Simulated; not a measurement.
TaIr2PtAu3 at 2 levels of theory: results, times and hardware

The system is a crystal of composition TaIr2PtAu3. A run at the r²SCAN level (7 atoms, 8×8×4 k mesh) needed 1.7 min, on 1 thread of an Arm Neoverse V1. Every run below took under five minutes.

Cell: 7 atoms, space group P4mm, edges of 3.919, 3.919 and 8.163 Å, angles of 90°, 17.91 Å³ per atom. Single points with forces and stress, run with an electronic-structure code. Settings: no spin polarisation. Hardware for each run: 1 thread of an Arm Neoverse V1.

Method  Basis        k mesh  Gap (eV)  Pressure (GPa)  Largest force (eV/Å)  Wall time
PBE     PAW, 420 eV  6×6×4   none      0.0             0.087                 28 s
r²SCAN  PAW, 500 eV  8×8×4   none      −4.4            0.412                 1.7 min

No ratio is drawn from the two times, since the runs differ in settings.

The r²SCAN run was launched with:
    dft run input.yaml --threads 1 --pin off --max-ram 2560MiB --backend cpu --events-out ev --progress --plain --runs-dir out

Times are wall-clock times, each measured once on a shared host, where other jobs can slow it. The program was a development build of December 2026, and later builds may differ in speed. The results hold for the settings shown, and need not be converged.
